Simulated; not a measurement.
# The cost of calculations on C15H9N

C15H9N (SMILES c1cc2ccc3ccc4cncc(c2c1)c34) has 25 atoms, and is taken here as neutral and with spin multiplicity 1. A run at the RPA@PBE/def2-SVP level (269 basis functions) took 6.5 s, on 6 threads of an Intel Xeon 6975P-C (Granite Rapids), building on an earlier run. Every run below took under a minute.

Neighbour distances: C–N 1.32 to 1.36 Å, C–C 1.36 to 1.50 Å, C–H 1.09 to 1.10 Å. Single points, run with an electronic-structure code. Settings: no search from other starts. Each one ran with 6 threads of an Intel Xeon 6975P-C (Granite Rapids).

| Method | Basis | Energy (hartree) | Correlation energy (hartree) | HOMO–LUMO gap (eV) | Dipole (D) | Wall time | Notes |
| --- | --- | --- | --- | --- | --- | --- | --- |
| PBE-D4 | def2-SVP (269 functions) | −630.52883 | – | 1.29 | – | 2.3 s | started from an earlier run |
| r²SCAN-D4 | def2-TZVP (550 functions) | −631.59736 | – | 1.42 | 2.70 | 12 s | started from an earlier run; also forces |
| HF | 6-31G (162 functions) | −627.40919 | – | 7.29 | – | 1.7 s |  |
| B3LYP-D4 | 6-31G (162 functions) | −631.61756 | – | 2.46 | – | 2.3 s |  |
| PBE0-D4 | def2-SVP (269 functions) | −630.56749 | – | 2.72 | – | 3.9 s | started from an earlier run |
| MP2 | def2-SVP (269 functions) | −629.27739 | −2.09261 | – | – | 8.0 s | 16 frozen orbitals; started from an earlier run |
| RPA@PBE | def2-SVP (269 functions) | −630.26855 | −3.20067 | – | – | 6.5 s | 16 frozen orbitals; started from an earlier run |

At the same numerical settings on the same kind of machine, B3LYP-D4/6-31G took about 1.4 times as long as HF/6-31G. No ratio to HF/6-31G is drawn for PBE0-D4/def2-SVP, MP2/def2-SVP or RPA@PBE/def2-SVP, since the runs differ in settings.

The RPA@PBE/def2-SVP run was launched with `dft run in.yaml --threads 6 --pin off --events-out ev --progress --plain --max-ram 7833MiB`.

Times are wall-clock times, each measured once on a shared host, where other jobs can slow it. The times of the program are those of a development build of December 2026. Results belong to these settings; their convergence is not shown here.
